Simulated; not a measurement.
# SnGeNH5O: results and run times by method

SnGeNH5O (SMILES [NH2][Ge]([OH])=[SnH2]) has 9 atoms, and is taken here as neutral and with spin multiplicity 1. A run at the r²SCAN-D4/def2-SVP level (111 basis functions) finished in 1.8 s, on 2 threads of an Intel Xeon Platinum 8375C (Ice Lake). Every run below took under ten seconds.

Neighbour distances include: Sn–Ge 2.73 Å, Ge–O 1.76 Å, Ge–N 1.82 Å, Sn–H 1.78 Å. Single points, run with an electronic-structure code. Hardware for each run: 2 threads of an Intel Xeon Platinum 8375C (Ice Lake).
- r²SCAN-D4 (def2-SVP, 111 functions; no search from other starts; core potential): 1.8 s; energy −2423.93730 hartree, HOMO–LUMO gap 3.06 eV
- HF (STO-3G, 60 functions): 0.73 s; energy −8145.49102 hartree

No ratio is drawn from the two times, since the runs differ in settings.

The r²SCAN-D4/def2-SVP run was launched with `dft run input.yaml --threads 2 --pin off --max-ram 4350MiB --events-out events.jsonl --progress --plain --runs-dir runs`.

Each time is the wall time of a single run on a shared host, where other jobs can slow it. The program was a development build of December 2026, and later builds may differ in speed. Unless noted, its times include a search for a lower state from other starts. Results belong to these settings; their convergence is not shown here.
